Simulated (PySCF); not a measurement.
Timings for C2H7AtO: BLYP, B3LYP and more

C2H7AtO has 11 atoms, and is taken here as neutral and with spin multiplicity 1. A run at the B3LYP level (103 basis functions) finished in 5.3 s in PySCF, on 2 threads of an Arm Neoverse V2, building on an earlier run. Every run below took under ten seconds.

Neighbour distances: O–At 2.29 Å, C–At 2.39 Å, O–H 0.97 Å, C–H 1.10 Å. Single points with forces, computed with PySCF 2.14.0. Settings: At def2-SVP with ECP60, C def2-SVP, H def2-SVP, O def2-SVP (103 functions); density fitting; started from an earlier run. Hardware for each run: 2 threads of an Arm Neoverse V2.

Method  Energy (hartree)  HOMO–LUMO gap (eV)  Dipole (D)  Wall time
BLYP    −417.78470        2.23                3.22        5.8 s
M06-L   −417.99174        2.49                3.39        9.8 s
B3LYP   −417.96834        3.52                3.84        5.3 s
PBE0    −417.69938        3.90                4.01        5.5 s

No ratio to BLYP is drawn for M06-L, B3LYP or PBE0, because of a start from an earlier run.

The B3LYP run was launched with:
    OMP_NUM_THREADS=2 python run.py

Each time is the wall time of a single run on a shared host, where other jobs can slow it. Results belong to these settings; their convergence is not shown here.
